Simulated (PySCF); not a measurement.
# How long does M06-L take for TbI2?

TbI2 has 3 atoms, and is taken here with a charge of +1 and with spin multiplicity 1. A run at the M06-L level (85 basis functions) took 5.8 s in PySCF, on 2 threads of an Arm Neoverse V1, building on an earlier run. Every run below took under ten seconds.

Neighbour distances: Tb–I 2.74 Å. Single points with forces, run with PySCF 2.14.0. Settings: Tb lcecp-1-SVP with ECP54, I def2-SVP with ECP28 (85 functions); density fitting; 8 f electrons in the core, outside the multiplicity; started from an earlier run. Each one ran with 2 threads of an Arm Neoverse V1.
- BP86: 4.9 s; energy −632.09851 hartree, HOMO–LUMO gap 2.67 eV
- M06-L: 5.8 s; energy −632.11474 hartree, HOMO–LUMO gap 3.29 eV

No ratio is drawn from the two times, because of a start from an earlier run.

The M06-L run was launched with `OMP_NUM_THREADS=2 python run.py`.

Times are wall-clock times, each measured once on a host shared with other jobs, which makes it rough. Results belong to these settings; their convergence is not shown here.
